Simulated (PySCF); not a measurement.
# C7H8N at 2 levels of theory: results, times and hardware

C7H8N (SMILES [NH-]Cc1ccccc1) has 16 atoms, and is taken here with a charge of −1 and with spin multiplicity 1. A run at the ωB97X-D3(BJ)/ma-def2-SVP level (184 basis functions) took 8.8 s in PySCF, on 1 thread of an Intel Xeon 6975P-C (Granite Rapids). Every run below took under a minute.

Neighbour distances: C–N 1.42 Å, C–C 1.39 to 1.52 Å, N–H 1.03 Å, C–H 1.09 to 1.14 Å. Single points, run with PySCF 2.14.0 (with in-house routines). Settings: density fitting. Each run used 1 thread of an Intel Xeon 6975P-C (Granite Rapids).
- BP86-D3(BJ) (6-311+G**, 224 functions; continuum solvent, water): 10 s; energy −326.49012 hartree, HOMO–LUMO gap 2.18 eV
- ωB97X-D3(BJ) (ma-def2-SVP, 184 functions; continuum solvent, dichloromethane): 8.8 s; energy −326.29649 hartree, HOMO–LUMO gap 8.19 eV

No cost ratio is given, since the runs differ in settings.

Times are wall-clock times, each measured once on a shared host, where other jobs can slow it. Results belong to these settings; their convergence is not shown here.
